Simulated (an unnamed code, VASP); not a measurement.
# How long does HSE06 take for B2N2?

The system is a slab of composition B2N2. A run at the HSE06 level (4 atoms, 9×9×1 k mesh) finished in 8.3 min in the unnamed code, on 1 thread of an AMD EPYC (Zen 3).

Cell: 4 atoms, edges of 2.508, 2.508 and 32.614 Å, angles of 90°, 90° and 120°. Single points with bands on a path, computed with the unnamed code. Settings: no spin polarisation. Hardware for each run: 1 thread of an AMD EPYC (Zen 3).

| Method | Basis | k mesh | Gap (eV) | Largest force (eV/Å) | Wall time | Notes |
| --- | --- | --- | --- | --- | --- | --- |
| PBE-D3(BJ) | PAW, 420 eV | 9×9×1 | 4.58 | 0.000 | 8.8 s | also forces and stress |
| r²SCAN | PAW, 500 eV | 12×12×1 | 5.08 | 0.015 | 29 s | also forces, stress and fields on a grid |
| HSE06 | PAW, 420 eV | 9×9×1 | 5.84 | – | 8.3 min | also fields on a grid |
| PBE0 | PAW, 420 eV | 9×9×1 | 6.50 | – | 8.1 min | also fields on a grid |

No ratio to PBE-D3(BJ) is drawn for r²SCAN, HSE06 or PBE0, since the runs differ in settings. The gap is 1.26 eV wider with HSE06 than with PBE-D3(BJ).

The starting cell is the same as above. Relaxations of the atoms and part of the cell, run with the unnamed code. Further output: fields on a grid. Settings: a 12×12×1 k mesh; no spin polarisation. Each run used 1 thread of an AMD EPYC (Zen 3).

| Method | Basis | Gap (eV) | Wall time |
| --- | --- | --- | --- |
| PBE-D3(BJ) | PAW, 420 eV | 4.51 | 38 s |
| r²SCAN | PAW, 500 eV | 5.12 | 90 s |

No cost ratio is given, since the runs differ in settings.

Another structure of this composition: 4 atoms, edges of 2.488, 2.488 and 29.700 Å, angles of 90°, 90° and 120°. Single points with forces and stress, computed with VASP 6.6.1. Settings: plane waves to 520 eV with PAW (B, N); a 6×6×1 k mesh; no spin polarisation. Each one ran with one NVIDIA H100 GPU and 1 MPI rank on an Intel Xeon Platinum 8481C (Sapphire Rapids).

| Method | Gap (eV) | Largest force (eV/Å) |
| --- | --- | --- |
| LDA | 4.33 | 0.001 |
| HSE06 | 5.82 | 0.071 |

From LDA to HSE06 the gap goes from 4.33 to 5.82 eV.

The HSE06 (unnamed code) run was launched with `dft run input.yaml --threads 1 --pin off --max-ram 2560MiB --backend cpu --events-out ev --progress --plain --runs-dir out`.

Each time is the wall time of a single run on a shared host, where other jobs can slow it. The times of the unnamed code are those of a development build of December 2026. Gaps lie between the cell's highest filled and lowest empty level on the k mesh. Results belong to these settings; their convergence is not shown here.
